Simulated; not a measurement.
# Timings for C2HLiSe: HF and r²SCAN

C2HLiSe (SMILES [Li][C]C=[Se]) has 5 atoms, and is taken here as neutral and with spin multiplicity 1. A run at the r²SCAN-D4/def2-SVP level (74 basis functions) finished in 3.6 s, on 2 threads of an AMD EPYC (Zen 3). Every run below took under ten seconds.

Neighbour distances: C–Se 1.90 Å, C–C 1.27 Å, Li–C 1.88 Å, C–H 1.09 Å. Single points, run with an electronic-structure code. Hardware for each run: 2 threads of an AMD EPYC (Zen 3).
- r²SCAN-D4 (def2-SVP, 74 functions; no search from other starts): 3.6 s; energy −2485.35266 hartree
- HF (STO-3G, 34 functions): 1.2 s; energy −2456.08792 hartree

No ratio is drawn from the two times, since the runs differ in settings.

The r²SCAN-D4/def2-SVP run was launched with `dft run input.yaml --threads 2 --pin off --max-ram 4350MiB --events-out events.jsonl --progress --plain --runs-dir runs`.

Each time is the wall time of a single run on a host shared with other jobs, which makes it rough. The times of the program are those of a development build of December 2026. Unless noted, its times include a search for a lower state from other starts. Results belong to these settings; their convergence is not shown here.
